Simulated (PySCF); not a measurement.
# C2H3CeO2 at 4 levels of theory: results, times and hardware

C2H3CeO2 has 8 atoms, and is taken here with a charge of +2 and with spin multiplicity 1. A run at the ωB97X level (104 basis functions) took 7.3 s in PySCF, on 2 threads of an Arm Neoverse V1, building on an earlier run.

Neighbour distances include: Ce–O 2.22 to 2.23 Å, Ce–C 2.67 Å, C–O 1.32 Å, C–C 1.46 Å. Single points with forces, computed with PySCF 2.14.0. Settings: Ce lcecp-1-SVP with ECP47, O def2-SVP, C def2-SVP, H def2-SVP (104 functions); density fitting; one f electron in the core, outside the multiplicity; started from an earlier run. Hardware for each run: 2 threads of an Arm Neoverse V1.

| Method | Energy (hartree) | HOMO–LUMO gap (eV) | Wall time |
| --- | --- | --- | --- |
| PBE | −259.74322 | 3.91 | 5.9 s |
| TPSS | −260.02657 | 4.16 | 9.6 s |
| HF | −258.34218 | 12.96 | 2.8 s |
| ωB97X | −259.91811 | 10.83 | 7.3 s |

No ratio to PBE is drawn for TPSS or ωB97X, because of a start from an earlier run.

The ωB97X run was launched with `OMP_NUM_THREADS=2 python run.py`.

Each time is the wall time of a single run on a shared host, where other jobs can slow it. Results belong to these settings; their convergence is not shown here.
